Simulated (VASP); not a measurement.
# Timings for O: PBE, r²SCAN and more

The system is a crystal of composition O. A run at the r²SCAN level (4 atoms, 6×6×4 k mesh) needed 48 s in VASP, with 1 MPI rank on an Intel Xeon 6975P-C (Granite Rapids).

Starting cell: 4 atoms, space group Cmce, edges of 2.902, 2.902 and 6.527 Å, angles of 90°, 90° and 66.9°, 12.64 Å³ per atom. Relaxations of cell and atoms, computed with VASP 6.6.1. Settings: plane waves to 600 eV with PAW (O); a 6×6×4 k mesh; no spin polarisation.

| Method | Relaxed volume (Å³/atom) | Gap (eV) | Wall time | Hardware |
| --- | --- | --- | --- | --- |
| PBE | 15.08 | 0.04 | 16 min | 1 MPI rank, Intel Xeon Platinum 8488C (Sapphire Rapids) |
| PBEsol | 14.05 | none | 8.6 min | 1 MPI rank, Intel Xeon |

No ratio is drawn from the two times, since the runs differ in hardware and settings.

The cell is the same as at the start above. Single point with forces, stress and fields on a grid, run with VASP 6.6.1. Settings: plane waves to 520 eV with PAW (O); a 6×6×4 k mesh; no spin polarisation. r²SCAN took 48 s with 1 MPI rank on an Intel Xeon 6975P-C (Granite Rapids). Result: no gap, pressure −29.2 GPa, largest force 5.596 eV/Å.

The forces show that the atoms are well away from equilibrium. The time of r²SCAN includes a first step with PBE, which took 8.9 s. A busy host probably lengthened the run of r²SCAN.

Each step of the r²SCAN run was launched with `mpirun -np 1 vasp_std > vasp.out`.

Each time is the wall time of a single run on a shared host, where other jobs can slow it. Gaps are read on the k mesh, which can miss the band edges. The results hold for the settings shown, and need not be converged.
